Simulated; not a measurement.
# What r²SCAN and CCSD(T) cost for Si2H2Cl2

Si2H2Cl2 (SMILES [SiH2]=[Si](Cl)Cl) has 6 atoms, and is taken here as neutral and with spin multiplicity 1. A run at the CCSD(T)/def2-TZVP level (160 basis functions) finished in 10 s, on 2 threads of an Intel Xeon 6975P-C (Granite Rapids). Every run below took under a minute.

Neighbour distances: Si–Cl 2.07 Å, Si–Si 2.24 Å, Si–H 1.50 Å. Single points, run with an electronic-structure code. Each run used 2 threads of an Intel Xeon 6975P-C (Granite Rapids).

| Method | Basis | Energy (hartree) | Correlation energy (hartree) | HOMO–LUMO gap (eV) | Dipole (D) | Wall time | Notes |
| --- | --- | --- | --- | --- | --- | --- | --- |
| PBE0 | def2-TZVPD (196 functions) | −1500.12863 | – | 3.62 | 0.40 | 3.9 s | also forces |
| CCSD(T) | def2-TZVP (160 functions) | −1498.78562 | −0.68665 | – | – | 10 s | 20 frozen orbitals |

No cost ratio is given, since the runs differ in settings.

Another geometry was used too. Neighbour distances: Si–Cl 2.05 Å, Si–Si 2.23 Å, Si–H 1.47 Å. Single point, run with an electronic-structure code. Settings: def2-SVP (82 functions); no search from other starts. r²SCAN-D4 took 0.83 s on 2 threads of an Intel Xeon 6975P-C (Granite Rapids). Result: energy −1500.04062 hartree, HOMO–LUMO gap 2.20 eV.

The CCSD(T)/def2-TZVP run was launched with `dft run input.yaml --threads 2 --pin off --max-ram 4350MiB --events-out events.jsonl --progress --plain --runs-dir runs`.

Times are wall-clock times, each measured once on a host shared with other jobs, which makes it rough. The program was a development build of December 2026, and later builds may differ in speed. Unless noted, its times include a search for a lower state from other starts. The results hold for the settings shown, and need not be converged.
